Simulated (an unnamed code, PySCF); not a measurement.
# Timings for C4H8O2: B97-D and more

C4H8O2 (SMILES CC(C)C(=O)O) has 14 atoms, and is taken here as neutral and with spin multiplicity 1.

Neighbour distances: C–O 1.20 to 1.34 Å, C–C 1.51 to 1.53 Å, O–H 0.97 Å, C–H 1.10 Å. NMR calculations, run with PySCF 2.14.0 (with in-house routines). Settings: pcSseg-1 (142 functions); density fitting. Hardware for each run: 1 thread of an Intel Xeon Platinum 8488C (Sapphire Rapids).

| Method | Mean C shielding (ppm) | Mean H shielding (ppm) | HOMO–LUMO gap (eV) | Wall time |
| --- | --- | --- | --- | --- |
| B97-D | 116.5 | 29.53 | 5.58 | 18 s |
| KT2 | 122.0 | 29.35 | 5.67 | 19 s |
| B3LYP | 114.6 | 29.51 | 7.71 | 12 s |
| PBE0 | 120.8 | 29.41 | 8.26 | 12 s |
| mPW1PW91 | 119.8 | 29.45 | 8.28 | 12 s |

On like hardware and at like settings, PBE0 took about 0.65 times as long as B97-D. A ratio under one can come from fewer iterations or a quieter host.

Another geometry was used too. Neighbour distances: C–O 1.21 to 1.35 Å, C–C 1.52 to 1.54 Å, O–H 0.97 Å, C–H 1.10 to 1.11 Å. Single points, computed with the unnamed code. Each run used 4 threads of an Arm Neoverse V1.

| Method | Basis | Energy (hartree) | Correlation energy (hartree) | Notes |
| --- | --- | --- | --- | --- |
| MP2 | def2-TZVPP (298 functions) | −307.15691 | −1.14894 | 6 frozen orbitals |
| CCSD(T) | def2-SVP (124 functions) | −306.66049 | −1.00673 | 6 frozen orbitals |

Another geometry was used too. Neighbour distances: C–O 1.20 to 1.34 Å, C–C 1.51 to 1.53 Å, O–H 0.97 Å, C–H 1.09 Å. Single point, run with the unnamed code. Settings: def2-SVP (124 functions); no search from other starts. r²SCAN-D4 result: energy −307.31598 hartree.

The CCSD(T)/def2-SVP run was launched with `dft run input.yaml --threads 4 --pin off --max-ram 8700MiB --events-out events.jsonl --progress --plain --runs-dir runs`.

Each time is the wall time of a single run on a shared host, where other jobs can slow it. The unnamed code was a development build of December 2026. Results belong to these settings; their convergence is not shown here.
